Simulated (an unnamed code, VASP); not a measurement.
# The cost of calculations on WTe3Cl2

The system is a crystal of composition WTe3Cl2. A run at the r²SCAN level (6 atoms, 12×12×6 k mesh) finished in 59 min in VASP, with 1 MPI rank on an Intel Xeon.

Starting cell: 6 atoms, space group P6/mmm, edges of 5.711, 5.711 and 7.629 Å, angles of 90°, 90° and 120°, 35.91 Å³ per atom. Relaxation of cell and atoms, computed with the unnamed code. Further output: populations. Settings: plane waves to 420 eV with PAW; a 12×12×6 k mesh; spin-polarised; PBE. Result: relaxed volume 36.38 Å³/atom, no gap, net moment 2.90 μB.

Another cell: 6 atoms, space group P6/mmm, edges of 5.701, 5.701 and 7.754 Å, angles of 90°, 90° and 120°, 36.38 Å³ per atom. Single point with forces, stress and populations, run with VASP 6.6.1. Settings: plane waves to 550 eV with PAW (Cl, Te, W_sv); a 12×12×6 k mesh; spin-polarised. r²SCAN took 59 min with 1 MPI rank on an Intel Xeon. Result: no gap, pressure −0.6 GPa, net moment 2.86 μB.

The time of r²SCAN includes a first step with PBE, which took 20 min.

Each step of the r²SCAN run was launched with `mpirun -np 1 vasp_std > vasp.out`.

Times are wall-clock times, each measured once on a shared host, where other jobs can slow it. Results belong to these settings; their convergence is not shown here.
